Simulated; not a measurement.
# Timings for Al3H3SO: BLYP, CCSD(T) and more

Al3H3SO (SMILES [OH][AlH][Al]1[AlH][S]1) has 8 atoms, and is taken here as neutral and with spin multiplicity 1. A run at the CCSD(T)/def2-TZVPP level (241 basis functions) needed 2.2 min, on 2 threads of an Arm Neoverse V1. Every run below took under five minutes.

Neighbour distances include: Al–S 2.21 to 2.24 Å, Al–Al 2.41 to 2.59 Å, Al–O 1.70 Å, Al–H 1.58 Å. Single points, run with an electronic-structure code. Each one ran with 2 threads of an Arm Neoverse V1.

| Method | Basis | Energy (hartree) | Correlation energy (hartree) | HOMO–LUMO gap (eV) | Dipole (D) | Wall time | Notes |
| --- | --- | --- | --- | --- | --- | --- | --- |
| BLYP-D4 | def2-TZVPP (241 functions) | −1202.69132 | – | 2.00 | – | 4.5 s |  |
| revPBE-D4 | def2-TZVPP (241 functions) | −1202.44204 | – | 2.00 | – | 3.7 s |  |
| B97M-V | def2-TZVPP (241 functions) | −1202.38691 | – | 2.18 | – | 15 s |  |
| r²SCAN-D4 | def2-TZVPP (241 functions) | −1202.53816 | – | 2.24 | 1.55 | 10 s | also forces |
| HSE06-D4 | def2-TZVPP (241 functions) | −1202.09662 | – | 2.78 | – | 7.0 s |  |
| PBE0-D4 | def2-TZVPP (241 functions) | −1202.12541 | – | 3.53 | – | 6.0 s |  |
| r²SCAN0-D4 | def2-TZVPP (241 functions) | −1202.50675 | – | 3.67 | – | 11 s |  |
| PBE-QIDH | def2-TZVPP (241 functions) | −1201.75413 | – | – | – | 12 s | 21 frozen orbitals |
| MP2 | def2-QZVPP (427 functions) | −1200.78023 | −0.67779 | – | – | 33 s | 21 frozen orbitals |
| RPA@PBE | def2-TZVPP (241 functions) | −1201.07477 | −1.07651 | – | – | 11 s | 21 frozen orbitals |
| CCSD(T) | def2-TZVPP (241 functions) | −1200.76703 | −0.69967 | – | – | 2.2 min | 21 frozen orbitals |

With matching settings and hardware, PBE-QIDH/def2-TZVPP took about 2.6 times as long as BLYP-D4/def2-TZVPP, RPA@PBE/def2-TZVPP about 2.4 times and CCSD(T)/def2-TZVPP about 30 times. No ratio to BLYP-D4/def2-TZVPP is drawn for r²SCAN-D4/def2-TZVPP or MP2/def2-QZVPP, since the runs differ in settings.

The CCSD(T)/def2-TZVPP run was launched with `dft run in.yaml --threads 2 --pin off --events-out ev --progress --plain --max-ram 4352MiB`.

Times are wall-clock times, each measured once on a shared host, where other jobs can slow it. The program was a development build of December 2026, and later builds may differ in speed. Unless noted, its times include a search for a lower state from other starts. The results hold for the settings shown, and need not be converged.
